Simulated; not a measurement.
# The cost of calculations on Li2ZrN2

The system is a crystal of composition Li2ZrN2. A relaxation of cell and atoms at the r²SCAN+rVV10 level (10 atoms, 6×6×4 k mesh) took 53 s, on 4 threads of an Arm Neoverse V1. Every run below took under five minutes.

Starting cell: 10 atoms, space group Cmmm, edges of 5.096, 5.096 and 6.361 Å, angles of 90°, 90° and 110.5°, 15.47 Å³ per atom. Relaxation of cell and atoms, computed with an electronic-structure code. Settings: plane waves to 500 eV with PAW; a 6×6×4 k mesh; no spin polarisation. r²SCAN+rVV10 took 53 s on 4 threads of an Arm Neoverse V1. Result: relaxed volume 15.67 Å³/atom, no gap.

Starting cell: 10 atoms, space group Cmcm, edges of 5.643, 5.643 and 4.141 Å, angles of 90°, 90° and 129.9°, 10.11 Å³ per atom. Relaxation of cell and atoms, run with an electronic-structure code. Settings: plane waves to 420 eV with PAW; a 6×6×6 k mesh; no spin polarisation. PBEsol took 1.7 min on 4 threads of an Arm Neoverse V1. Result: relaxed volume 15.47 Å³/atom, no gap.

The r²SCAN+rVV10 run was launched with `dft run input.yaml --threads 4 --pin off --max-ram 4608MiB --backend cpu --events-out ev --progress --plain --runs-dir out`.

Times are wall-clock times, each measured once on a shared host, where other jobs can slow it. The program was a development build of December 2026, and later builds may differ in speed. Results belong to these settings; their convergence is not shown here.
